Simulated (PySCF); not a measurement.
# C6H9NP2: results and run times by method

C6H9NP2 (SMILES CN(C)c1cpccp1) has 18 atoms, and is taken here as neutral and with spin multiplicity 1. An NMR calculation at the PBE0/pcSseg-1 level (212 basis functions) finished in 29 s in PySCF, on 1 thread of an Arm Neoverse V2. Every run below took under a minute.

Neighbour distances: C–P 1.73 to 1.79 Å, C–N 1.37 to 1.44 Å, C–C 1.38 to 1.41 Å, C–H 1.09 to 1.11 Å. NMR calculations, run with PySCF 2.14.0 (with in-house routines). Settings: pcSseg-1 (212 functions); density fitting. Hardware for each run: 1 thread of an Arm Neoverse V2.
- KT2: 46 s; mean C shielding 72.4 ppm, mean H shielding 26.32 ppm, HOMO–LUMO gap 2.54 eV
- PBE0 (continuum solvent, dichloromethane): 29 s; mean C shielding 64.2 ppm, mean H shielding 26.17 ppm, HOMO–LUMO gap 3.92 eV

No cost ratio is given, since the runs differ in settings.

Each time is the wall time of a single run on a shared host, where other jobs can slow it. The results hold for the settings shown, and need not be converged.
